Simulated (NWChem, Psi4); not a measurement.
# What MP3 cost for CH3K

CH3K has 5 atoms, and is taken here with a charge of +1 and with spin multiplicity 2. A run at the MP3/def2-TZVPP level (106 basis functions) took 26 s in Psi4, on 1 thread of an AMD EPYC 9R45 (Zen 5).

Neighbour distances: K–C 2.68 Å, C–H 1.10 Å. Single points, run with Psi4 1.11. Settings: def2-TZVPP (106 functions); unrestricted. Each one ran with 1 thread of an AMD EPYC 9R45 (Zen 5).
- ωB97X-V: 51 s; energy −639.49801 hartree
- DSD-PBEP86 (6 frozen orbitals; density fitting for correlation): 19 s; energy −639.15265 hartree
- MP3 (6 frozen orbitals): 26 s; energy −638.91505 hartree, correlation energy −0.34220 hartree

No ratio to ωB97X-V is drawn for DSD-PBEP86 or MP3, since the runs differ in settings.

The geometry is the same as above. Single point, computed with NWChem 7.3.0. Settings: 6-31G**/LANL2DZ (42 functions); unrestricted; core potential; Cartesian functions. PKZB result: energy −67.68413 hartree.

The MP3/def2-TZVPP run was launched with `psi4 -n 1 input.in input.out`.

Each time is the wall time of a single run on a shared host, where other jobs can slow it. Results belong to these settings; their convergence is not shown here.
